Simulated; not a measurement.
# What PBE and HSE06 cost for HfZrS4

The system is a crystal of composition HfZrS4. A run at the HSE06 level (6 atoms, 6×4×4 k mesh) needed 3.2 min, on 4 threads of an Arm Neoverse V1. Every run below took under five minutes.

Starting cell: 6 atoms, space group P2/m, edges of 3.655, 6.082 and 6.331 Å, angles of 90°, 23.46 Å³ per atom. Relaxations of cell and atoms, computed with an electronic-structure code. Settings: an 8×6×4 k mesh; no spin polarisation. Each one ran with 4 threads of an AMD EPYC 7R43 (Zen 3).

| Method | Basis | Relaxed volume (Å³/atom) | Gap (eV) | Wall time | Notes |
| --- | --- | --- | --- | --- | --- |
| PBE | PAW, 420 eV | 26.47 | 1.14 | 92 s |  |
| PBEsol-D3(BJ) | PAW, 420 eV | 20.37 | 0.34 | 55 s | also fields on a grid |
| r²SCAN+rVV10 | PAW, 500 eV | 22.61 | 1.21 | 1.9 min |  |

No ratio to PBE is drawn for r²SCAN+rVV10, since the runs differ in settings.

Another cell: 6 atoms, space group P2/m, edges of 3.621, 5.744 and 6.269 Å, angles of 90°, 21.73 Å³ per atom. Single points with forces, stress and bands on a path, run with an electronic-structure code. Settings: plane waves to 420 eV with PAW; no spin polarisation.

| Method | k mesh | Gap (eV) | Pressure (GPa) | Largest force (eV/Å) | Wall time | Hardware | Notes |
| --- | --- | --- | --- | --- | --- | --- | --- |
| PBE-D3(BJ) | 8×6×6 | 0.71 | 0.0 | 0.001 | 12 s | 4 threads, AMD EPYC 7R43 (Zen 3) | also fields on a grid |
| HSE06 | 6×4×4 | 1.49 | 1.7 | 0.248 | 3.2 min | 4 threads, Arm Neoverse V1 |  |

No ratio is drawn from the two times, since the runs differ in hardware and settings.

The HSE06 run was launched with `dft run input.yaml --threads 4 --pin off --max-ram 6144MiB --backend cpu --events-out ev --progress --plain --runs-dir out`.

Times are wall-clock times, each measured once on a shared host, where other jobs can slow it. The program was a development build of December 2026, and later builds may differ in speed. Gaps are read on the k mesh, which can miss the band edges. Results belong to these settings; their convergence is not shown here.
